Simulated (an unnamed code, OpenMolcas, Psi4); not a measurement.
# The cost of calculations on C2H3ClSi

C2H3ClSi (SMILES ClC1=C[SiH2]1) has 7 atoms, and is taken here as neutral and with spin multiplicity 3, which need not be its ground state. A run at the CCSD(T)/def2-SVP level (79 basis functions) took 41 s in the unnamed code, on 1 thread of an Arm Neoverse V2.

Neighbour distances include: C–Cl 1.70 Å, Si–C 1.80 to 1.82 Å, C–C 1.33 Å, Si–H 1.48 Å. Single points, computed with the unnamed code. Settings: def2-SVP (79 functions); unrestricted. Each run used 1 thread of an Arm Neoverse V2.

| Method | Energy (hartree) | Correlation energy (hartree) | Wall time | Notes |
| --- | --- | --- | --- | --- |
| PBE | −826.72527 | – | 15 s |  |
| SVWN5 | −823.79742 | – | 7.8 s |  |
| r²SCAN | −827.06924 | – | 32 s |  |
| HF | −825.38774 | – | 7.5 s |  |
| B3LYP | −827.19604 | – | 14 s |  |
| PBE0 | −826.79913 | – | 14 s |  |
| ωB97M-V | −827.07770 | – | 2.2 min |  |
| PBE-QIDH | −826.55752 | – | 15 s | 12 frozen orbitals |
| MP2 | −825.82789 | −0.44014 | 7.8 s | 12 frozen orbitals |
| RPA@PBE0 | −826.05848 | −0.69643 | 34 s | 12 frozen orbitals |
| CCSD(T) | −825.89637 | −0.50863 | 41 s | 12 frozen orbitals |

No ratio to PBE is drawn for the higher levels, because of different settings or searches for a lower state. MP2 gives 87 % of the correlation energy of CCSD(T).

The geometry is the same as above. Single points, run with Psi4 1.11. Settings: def2-SVP (79 functions); unrestricted.

| Method | Energy (hartree) | Correlation energy (hartree) | Dipole (D) | Hardware | Notes |
| --- | --- | --- | --- | --- | --- |
| SVWN5 | −823.79742 | – | 0.78 | 1 thread, Intel Xeon 6975P-C (Granite Rapids) | also forces |
| M06-L | −827.16251 | – | 1.30 | 1 thread, Intel Xeon 6975P-C (Granite Rapids) | also forces |
| HF | −825.34051 | – | 2.71 | 1 thread, Intel Xeon Platinum 8259CL (Cascade Lake) |  |
| HSE06 | −826.83954 | – | 1.17 | 1 thread, Intel Xeon 6975P-C (Granite Rapids) | also forces |
| B2PLYP | −826.76811 | – | – | 1 thread, Intel Xeon Platinum 8259CL (Cascade Lake) | 12 frozen orbitals; density fitting for correlation |
| MP2 | −825.80767 | −0.46716 | – | 1 thread, Intel Xeon Platinum 8259CL (Cascade Lake) | 12 frozen orbitals |
| MP3 | −825.84270 | −0.50218 | – | 1 thread, Intel Xeon Platinum 8259CL (Cascade Lake) | 12 frozen orbitals |
| CCSD(T) | −825.86937 | −0.52885 | – | 1 thread, Intel Xeon Platinum 8259CL (Cascade Lake) | 12 frozen orbitals |

MP2 gives 88 % of the correlation energy of CCSD(T).

The geometry is the same as above. Single points, computed with OpenMolcas 26.06. Settings: def2-SVP (79 functions). Each run used 1 thread of an Intel Xeon Platinum 8259CL (Cascade Lake).

| Method | Energy (hartree) | Dipole (D) | Notes |
| --- | --- | --- | --- |
| PBE | −826.72527 | 0.83 | unrestricted |
| r²SCAN | −827.06927 | 1.20 | unrestricted |
| HF | −825.34051 | 2.71 | unrestricted |
| B3LYP | −827.19604 | 1.00 | unrestricted |
| CCSD(T) | −825.86946 | – | 12 frozen orbitals; restricted open-shell |

The CCSD(T) (unnamed code) run was launched with `dft run run.yaml --threads 1 --pin off --max-ram 3480MiB --events-out events.jsonl --progress --plain --runs-dir runs`.

Times are wall-clock times, each measured once on a shared host, where other jobs can slow it. The times of the unnamed code are those of a development build of December 2026. Unless noted, its times include a search for a lower state from other starts. The results hold for the settings shown, and need not be converged.
